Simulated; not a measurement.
# Timings for CH3Cl2F2NW: r²SCAN and PBE0

CH3Cl2F2NW (SMILES C[N]=[W]([F])([F])([Cl])[Cl]) has 10 atoms, and is taken here as neutral and with spin multiplicity 3, which need not be its ground state. A run at the PBE0/def2-SVPD level (199 basis functions) finished in 35 s, on 2 threads of an Intel Xeon 6975P-C (Granite Rapids). Every run below took under a minute.

Neighbour distances include: W–Cl 2.31 Å, W–F 1.87 Å, W–N 1.70 Å, C–N 1.41 Å. Single point, computed with an electronic-structure code. Settings: def2-SVPD (199 functions); unrestricted; core potential. PBE0 took 35 s on 2 threads of an Intel Xeon 6975P-C (Granite Rapids). Result: energy −1280.85552 hartree.

Another geometry was used too. Neighbour distances include: W–Cl 2.26 to 2.35 Å, W–F 1.85 to 1.98 Å, W–N 1.84 Å, C–N 1.39 Å. Single point, run with an electronic-structure code. Settings: def2-SVP (139 functions); unrestricted; no search from other starts; core potential. r²SCAN-D4 took 4.8 s on 2 threads of an Intel Xeon 6975P-C (Granite Rapids). Result: energy −1281.31713 hartree.

The PBE0/def2-SVPD run was launched with `dft run input.yaml --threads 2 --pin off --max-ram 6090MiB --events-out events.jsonl --progress --plain --runs-dir runs`.

Each time is the wall time of a single run on a shared host, where other jobs can slow it. The program was a development build of December 2026, and later builds may differ in speed. Unless noted, its times include a search for a lower state from other starts. The results hold for the settings shown, and need not be converged.
